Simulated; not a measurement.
# Be2N2H6 at 3 levels of theory: results, times and hardware

Be2N2H6 has 10 atoms, and is taken here with a charge of +1 and with spin multiplicity 2. A run at the PBE0-D4/def2-TZVP level (136 basis functions) needed 3.4 s, on 4 threads of an Intel Xeon at 2.5 GHz, building on an earlier run. Every run below took under ten seconds.

Neighbour distances: Be–N 1.69 Å, Be–Be 2.22 Å, N–H 1.01 to 1.02 Å, Be–H 1.36 Å. Single points, computed with an electronic-structure code. Settings: def2-TZVP (136 functions); unrestricted; no search from other starts; started from an earlier run. Hardware for each run: 4 threads of an Intel Xeon at 2.5 GHz.
- PBE-D4: 2.6 s; energy −142.23034 hartree
- r²SCAN-D4: 4.2 s; energy −142.34932 hartree
- PBE0-D4: 3.4 s; energy −142.24083 hartree

No ratio to PBE-D4 is drawn for r²SCAN-D4 or PBE0-D4, because of a start from an earlier run.

The PBE0-D4 run was launched with `dft run in.yaml --threads 4 --pin off --events-out ev --progress --plain --max-ram 3916MiB`.

Each time is the wall time of a single run on a shared host, where other jobs can slow it. The program was a development build of December 2026, and later builds may differ in speed. Results belong to these settings; their convergence is not shown here.
